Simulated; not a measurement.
# Sn2SiH2Cl: results and run times by method

Sn2SiH2Cl (SMILES [Cl][Sn]1=[SiH][SnH-]1) has 6 atoms, and is taken here with a charge of −1 and with spin multiplicity 1. A run at the r²SCAN-D4/def2-SVPD level (131 basis functions) took 1.9 s, on 2 threads of an Intel Xeon 6975P-C (Granite Rapids). Every run below took under ten seconds.

Neighbour distances include: Sn–Sn 3.36 Å, Sn–Cl 2.52 Å, Sn–Si 2.47 Å, Sn–H 1.82 Å. Single points, computed with an electronic-structure code. Hardware for each run: 2 threads of an Intel Xeon 6975P-C (Granite Rapids).
- r²SCAN-D4 (def2-SVPD, 131 functions; no search from other starts; core potential): 1.9 s; energy −1179.48664 hartree, HOMO–LUMO gap 1.75 eV
- HF (STO-3G, 74 functions): 1.0 s; energy −12667.82582 hartree

No ratio is drawn from the two times, since the runs differ in settings.

The r²SCAN-D4/def2-SVPD run was launched with `dft run input.yaml --threads 2 --pin off --max-ram 4350MiB --events-out events.jsonl --progress --plain --runs-dir runs`.

Each time is the wall time of a single run on a host shared with other jobs, which makes it rough. The times of the program are those of a development build of December 2026. Unless noted, its times include a search for a lower state from other starts. The results hold for the settings shown, and need not be converged.
